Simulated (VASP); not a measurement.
The cost of calculations on TcB

The system is a crystal of composition TcB. A relaxation of cell and atoms at the r²SCAN level (2 atoms, 11×11×9 k mesh) finished in 3.3 min in VASP, with 1 MPI rank on an Intel Xeon Platinum 8375C (Ice Lake).

Starting cell: 2 atoms, space group P-6m2, edges of 2.880, 2.880 and 2.946 Å, angles of 90°, 90° and 120°, 10.58 Å³ per atom. Relaxations of cell and atoms, run with VASP 6.6.1. Settings: no spin polarisation.

Method  Basis                   k mesh    Relaxed volume (Å³/atom)  Gap (eV)  Wall time  Hardware
PBE     PAW (B, Tc_pv), 500 eV  11×11×9   10.48                     none      47 s       1 MPI rank, AMD EPYC 7R13 (Zen 3)
PBEsol  PAW (B, Tc_pv), 500 eV  17×17×15  10.24                     none      2.0 min    1 MPI rank, Intel Xeon
r²SCAN  PAW (B, Tc_pv), 600 eV  11×11×9   10.42                     none      3.3 min    1 MPI rank, Intel Xeon Platinum 8375C (Ice Lake)

No ratio to PBE is drawn for r²SCAN, since the runs differ in hardware and settings. A busy host probably lengthened the run of PBE.

The r²SCAN run was launched with:
    mpirun -np 1 vasp_std > vasp.out

Each time is the wall time of a single run on a shared host, where other jobs can slow it. Results belong to these settings; their convergence is not shown here.
